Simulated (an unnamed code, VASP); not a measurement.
TiB at 5 levels of theory: results, times and hardware

The system is a crystal of composition TiB. A run at the HSE06 level (8 atoms, 4×6×4 k mesh) took 2.9 min in the unnamed code, on one NVIDIA H100 GPU and 2 threads of an AMD EPYC 7R13 (Zen 3).

Cell: 8 atoms, space group Pnma, edges of 6.120, 3.060 and 4.560 Å, angles of 90°, 10.67 Å³ per atom. Single points with forces and stress, computed with the unnamed code. Settings: a 4×6×4 k mesh; no spin polarisation.

Method  Basis        Gap (eV)  Pressure (GPa)  Largest force (eV/Å)  Wall time  Hardware                                                Notes
PBE     PAW, 420 eV  none      −0.7            0.293                 17 s       1 thread, Intel Xeon at 2.5 GHz (Skylake/Cascade Lake)
r²SCAN  PAW, 500 eV  none      −1.9            0.282                 20 s       1 thread, virtual AMD Turin (Zen 5)
HSE06   PAW, 420 eV  none      −4.9            0.246                 2.9 min    1 × NVIDIA H100 + 2 threads, AMD EPYC 7R13 (Zen 3)      also bands on a path and fields on a grid
PBE0    PAW, 420 eV  none      −5.3            0.305                 2.6 min    1 × NVIDIA H100 + 2 threads, AMD EPYC 7R13 (Zen 3)

No ratio to PBE is drawn for r²SCAN, HSE06 or PBE0, since the runs differ in hardware and settings.

The starting cell is the same as above. Relaxations of cell and atoms, run with VASP 6.6.1. Settings: a 5×9×6 k mesh; no spin polarisation.

Method  Basis                   Relaxed volume (Å³/atom)  Gap (eV)  Hardware
PBEsol  PAW (B, Ti_sv), 500 eV  10.40                     none      1 MPI rank, AMD EPYC (Zen 5)
r²SCAN  PAW (B, Ti_sv), 600 eV  10.63                     none      1 MPI rank, Intel Xeon 6975P-C (Granite Rapids)

The r²SCAN (VASP) run was launched with:
    mpirun -np 1 vasp_std > vasp.out

Each time is the wall time of a single run on a shared host, where other jobs can slow it. Other jobs may have used the GPU too. The times of the unnamed code are those of a development build of December 2026. The results hold for the settings shown, and need not be converged.
